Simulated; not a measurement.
# CH2AlLi2N at 6 levels of theory: results, times and hardware

CH2AlLi2N has 7 atoms, and is taken here as neutral and with spin multiplicity 1. A run at the CCSD(T)/def2-TZVPP level (170 basis functions) took 56 s, on 2 threads of an Arm Neoverse V2.

Neighbour distances include: C–N 1.29 Å, Li–N 2.21 Å, Li–C 2.07 to 2.10 Å, Li–Li 2.38 Å. No bond of normal length joins CH2Li2N and Al, which come within 3.17 Å. Single points, computed with an electronic-structure code. Settings: def2-TZVPP (170 functions). Each one ran with 2 threads of an Arm Neoverse V2.

| Method | Energy (hartree) | Correlation energy (hartree) | HOMO–LUMO gap (eV) | Wall time | Notes |
| --- | --- | --- | --- | --- | --- |
| PBE-D4 | −351.18930 | – | – | 3.4 s |  |
| r²SCAN-D4 | −351.37822 | – | – | 6.5 s |  |
| B3LYP-D4 | −351.52943 | – | – | 3.9 s |  |
| PBE0-D4 | −351.21823 | – | 1.61 | 4.3 s |  |
| ωB97M-V | −351.41440 | – | – | 14 s |  |
| CCSD(T) | −350.82181 | −0.57059 | – | 56 s | 7 frozen orbitals |

On like hardware and at like settings, r²SCAN-D4 took about 1.9 times as long as PBE-D4, ωB97M-V about 4.2 times and CCSD(T) about 17 times.

The CCSD(T) run was launched with `dft run in.yaml --threads 2 --pin off --events-out ev --progress --plain --max-ram 4352MiB`.

Times are wall-clock times, each measured once on a shared host, where other jobs can slow it. The program was a development build of December 2026, and later builds may differ in speed. Unless noted, its times include a search for a lower state from other starts. Results belong to these settings; their convergence is not shown here.
